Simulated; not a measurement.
# CH3NSe at 8 levels of theory: results, times and hardware

CH3NSe has 6 atoms, and is taken here with a charge of +1 and with spin multiplicity 2. A run at the CCSD(T)/def2-TZVPP level (152 basis functions) took 99 s, on 2 threads of an Arm Neoverse V2. Every run below took under five minutes.

Neighbour distances include: C–Se 1.90 Å, C–N 1.26 Å, Se–H 1.47 Å, N–H 1.02 Å. Single points, run with an electronic-structure code. Settings: unrestricted. Hardware for each run: 2 threads of an Arm Neoverse V2.

| Method | Basis | Energy (hartree) | Correlation energy (hartree) | Wall time | Notes |
| --- | --- | --- | --- | --- | --- |
| PBE-D4 | def2-TZVPP (152 functions) | −2495.41574 | – | 9.0 s |  |
| r²SCAN-D4 | def2-TZVPP (152 functions) | −2495.82014 | – | 10 s |  |
| B3LYP-D4 | def2-TZVPP (152 functions) | −2495.92807 | – | 5.5 s |  |
| PBE0-D4 | def2-TZVPP (152 functions) | −2495.49110 | – | 4.3 s |  |
| ωB97M-V | def2-TZVPP (152 functions) | −2495.70862 | – | 16 s |  |
| B2PLYP | def2-TZVPP (152 functions) | −2495.42683 | – | 7.5 s | 11 frozen orbitals |
| MP2 | def2-QZVPP (293 functions) | −2494.56988 | −0.90284 | 26 s | 11 frozen orbitals |
| CCSD(T) | def2-TZVPP (152 functions) | −2494.25773 | −0.64235 | 99 s | 11 frozen orbitals |

No ratio to PBE-D4/def2-TZVPP is drawn for the higher levels, because of different settings or searches for a lower state. ⟨S²⟩ of the unrestricted determinant reaches 0.96, against 0.75 for a pure spin state.

The CCSD(T)/def2-TZVPP run was launched with `dft run in.yaml --threads 2 --pin off --events-out ev --progress --plain --max-ram 4352MiB`.

Each time is the wall time of a single run on a host shared with other jobs, which makes it rough. The times of the program are those of a development build of December 2026. Unless noted, its times include a search for a lower state from other starts. The results hold for the settings shown, and need not be converged.
